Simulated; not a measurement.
# C3H6N: results and run times by method

C3H6N has 10 atoms, and is taken here with a charge of +1 and with spin multiplicity 1. A run at the CCSD(T)/def2-TZVPP level (208 basis functions) needed 75 s, on 2 threads of an Arm Neoverse V2.

Neighbour distances: C–N 1.46 to 1.52 Å, C–C 1.30 to 1.43 Å, N–H 1.02 Å, C–H 1.08 to 1.09 Å. Single points, computed with an electronic-structure code. Settings: def2-TZVPP (208 functions). Each one ran with 2 threads of an Arm Neoverse V2.

| Method | Energy (hartree) | Correlation energy (hartree) | HOMO–LUMO gap (eV) | Wall time | Notes |
| --- | --- | --- | --- | --- | --- |
| PBE-D4 | −172.19601 | – | – | 2.0 s |  |
| r²SCAN-D4 | −172.31111 | – | – | 4.3 s |  |
| B3LYP-D4 | −172.42741 | – | – | 2.4 s |  |
| PBE0-D4 | −172.21228 | – | 7.96 | 2.5 s |  |
| ωB97M-V | −172.33389 | – | – | 8.5 s |  |
| CCSD(T) | −172.04543 | −0.74064 | – | 75 s | 4 frozen orbitals |

On like hardware and at like settings, r²SCAN-D4 took about 2.1 times as long as PBE-D4, ωB97M-V about 4.2 times and CCSD(T) about 37 times.

The CCSD(T) run was launched with `dft run in.yaml --threads 2 --pin off --events-out ev --progress --plain --max-ram 4352MiB`.

Each time is the wall time of a single run on a host shared with other jobs, which makes it rough. The program was a development build of December 2026, and later builds may differ in speed. Unless noted, its times include a search for a lower state from other starts. The results hold for the settings shown, and need not be converged.
